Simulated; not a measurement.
# Timings for C4F5: PBE, CCSD(T) and more

C4F5 has 9 atoms, and is taken here as neutral and with spin multiplicity 2. A run at the CCSD(T)/def2-SVP level (126 basis functions) took 19 s, on 8 threads of an Intel Xeon 6975P-C (Granite Rapids). Every run below took under a minute.

Neighbour distances: C–F 1.31 to 1.33 Å, C–C 1.23 to 1.47 Å. Single points, run with an electronic-structure code. Settings: def2-SVP (126 functions); unrestricted. Each one ran with 8 threads of an Intel Xeon 6975P-C (Granite Rapids).

| Method | Energy (hartree) | Correlation energy (hartree) | Wall time | Notes |
| --- | --- | --- | --- | --- |
| PBE | −650.37890 | – | 0.56 s |  |
| SVWN5 | −646.52435 | – | 0.34 s |  |
| r²SCAN | −650.72440 | – | 1.2 s |  |
| HF | −648.03474 | – | 0.54 s |  |
| B3LYP | −651.01037 | – | 0.86 s |  |
| CAM-B3LYP | −650.82477 | – | 1.1 s |  |
| ωB97M-V | −650.84854 | – | 2.8 s |  |
| B2PLYP | −650.48968 | – | 1.1 s | 9 frozen orbitals |
| MP2 | −649.39821 | −1.36347 | 0.64 s | 9 frozen orbitals |
| RPA@PBE | −649.98205 | −2.04719 | 0.98 s | 9 frozen orbitals |
| CCSD(T) | −649.47896 | −1.44422 | 19 s | 9 frozen orbitals |

No ratio to PBE is drawn for the higher levels, because of different settings or searches for a lower state. ⟨S²⟩ of the unrestricted determinant reaches 1.04, against 0.75 for a pure spin state. MP2 gives 94 % of the correlation energy of CCSD(T).

The CCSD(T) run was launched with `dft run molecule.yaml --threads 8 --pin off --max-ram 17400MiB --events-out events.jsonl --progress --plain --runs-dir runs`.

Times are wall-clock times, each measured once on a shared host, where other jobs can slow it. The times of the program are those of a development build of December 2026. Unless noted, its times include a search for a lower state from other starts. The results hold for the settings shown, and need not be converged.
